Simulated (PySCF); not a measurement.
# Timings for HoH4S4: HF and M06-L

HoH4S4 has 9 atoms, and is taken here with a charge of −1 and with spin multiplicity 1. A run at the M06-L level (125 basis functions) finished in 13 s in PySCF, on 2 threads of an Arm Neoverse V2, building on an earlier run.

Neighbour distances: Ho–S 2.64 Å, S–H 1.35 Å. Single points with forces, computed with PySCF 2.14.0. Settings: Ho lcecp-1-SVP with ECP56, S def2-SVP, H def2-SVP (125 functions); density fitting; 10 f electrons in the core, outside the multiplicity; started from an earlier run. Hardware for each run: 2 threads of an Arm Neoverse V2.

| Method | Energy (hartree) | HOMO–LUMO gap (eV) | Wall time |
| --- | --- | --- | --- |
| M06-L | −1632.66704 | 5.01 | 13 s |
| HF | −1629.48304 | 11.01 | 4.7 s |

No ratio is drawn from the two times, because of a start from an earlier run.

The M06-L run was launched with `OMP_NUM_THREADS=2 python run.py`.

Each time is the wall time of a single run on a shared host, where other jobs can slow it. The results hold for the settings shown, and need not be converged.
